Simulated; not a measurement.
# The cost of calculations on HfS2

The system is a crystal of composition HfS2. A run at the G₀W₀@PBE level (3 atoms, 4×4×4 k mesh) took 4.3 min, on 2 threads of an Intel Xeon 6975P-C (Granite Rapids).

Cell: 3 atoms, space group R-3m, edges of 6.361 Å, angles of 33.2°, 22.89 Å³ per atom. Single points, run with an electronic-structure code. Settings: no spin polarisation.

| Method | Basis | k mesh | Gap (eV) | Pressure (GPa) | Largest force (eV/Å) | Wall time | Hardware | Notes |
| --- | --- | --- | --- | --- | --- | --- | --- | --- |
| PBE | PAW, 420 eV | 8×8×8 | 1.00 | 2.1 | 0.119 | 3.2 s | 2 threads, Arm Neoverse V2 | also forces, stress and bands on a path |
| r²SCAN | PAW, 500 eV | 6×6×6 | 1.32 | 1.0 | 0.038 | 4.2 s | 4 threads, Arm Neoverse N1 | also forces and stress |
| HSE06 | PAW, 420 eV | 4×4×4 | 1.81 | 1.5 | 0.058 | 43 s | 4 threads, Arm Neoverse V1 | also forces, stress, bands on a path and fields on a grid |
| HSE06 | PAW, 420 eV | 6×6×6 | 1.82 | 1.2 | 0.051 | 4.6 min | 2 threads, Arm Neoverse V1 | also forces, stress and bands on a path |
| PBE0 | PAW, 420 eV | 6×6×6 | 2.50 | 1.2 | 0.049 | 4.8 min | 2 threads, Arm Neoverse V1 | also forces, stress, bands on a path and fields on a grid |
| G₀W₀@HSE06 | PAW, 420 eV | 4×4×4 | 2.22 | – | – | 2.5 min | 2 threads, Intel Xeon 6975P-C (Granite Rapids) | 258 empty bands; screening to 140 eV; contour deformation |
| G₀W₀@LDA | PAW, 420 eV | 4×4×4 | 1.79 | – | – | 68 s | 2 threads, Intel Xeon 6975P-C (Granite Rapids) | 258 empty bands; screening to 140 eV; contour deformation |
| G₀W₀@PBE | PAW, 420 eV | 4×4×4 | 1.86 | – | – | 4.3 min | 2 threads, Intel Xeon 6975P-C (Granite Rapids) | 474 empty bands; screening to 210 eV; contour deformation |

No ratio to PBE is drawn for the higher levels, since the runs differ in hardware and settings. The 2.22 eV of G₀W₀@HSE06 is a quasiparticle gap; its starting point has 1.81 eV.

Starting cell: 3 atoms, space group R-3m, edges of 6.258 Å, angles of 33.6°, 22.27 Å³ per atom. Relaxations of cell and atoms, computed with an electronic-structure code. Settings: an 8×8×8 k mesh; no spin polarisation. Hardware for each run: 2 threads of an Arm Neoverse V1.

| Method | Basis | Relaxed volume (Å³/atom) | Gap (eV) | Wall time |
| --- | --- | --- | --- | --- |
| PBE-D4 | PAW, 420 eV | 22.70 | 0.93 | 15 s |
| r²SCAN+rVV10 | PAW, 500 eV | 22.89 | 1.30 | 65 s |

No ratio is drawn from the two times, since the runs differ in settings.

The G₀W₀@PBE run was launched with `dft run input.yaml --threads 2 --pin off --max-ram 3686MiB --backend cpu --events-out ev --progress --plain --runs-dir out`.

Times are wall-clock times, each measured once on a host shared with other jobs, which makes it rough. The times of the program are those of a development build of December 2026. Gaps are read on the k mesh, which can miss the band edges. The results hold for the settings shown, and need not be converged.
